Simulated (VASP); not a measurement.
The cost of calculations on Y3Tl5

The system is a crystal of composition Y3Tl5. A run at the r²SCAN level (16 atoms, 5×5×3 k mesh) took 69 min in VASP, with 1 MPI rank on an Intel Xeon.

Cell: 16 atoms, space group Cmcm, edges of 6.442, 6.442 and 10.507 Å, angles of 90°, 90° and 78.3°, 26.69 Å³ per atom. Single points with forces and stress, computed with VASP 6.6.1. Settings: no spin polarisation.

Method  Basis                     k mesh  Gap (eV)  Pressure (GPa)  Largest force (eV/Å)  Wall time  Hardware                      Notes
PBE     PAW (Tl_d, Y_sv), 500 eV  4×4×2   none      1.3             0.112                 13 min     1 MPI rank, AMD EPYC (Zen 5)
r²SCAN  PAW (Tl_d, Y_sv), 520 eV  5×5×3   none      0.0             0.011                 69 min     1 MPI rank, Intel Xeon        also field gradients

No cost ratio is given, since the runs differ in hardware and settings. The time of r²SCAN includes a first step with PBE, which took 15 min.

Each step of the r²SCAN run was launched with:
    mpirun -np 1 vasp_std > vasp.out

Times are wall-clock times, each measured once on a shared host, where other jobs can slow it. Results belong to these settings; their convergence is not shown here.
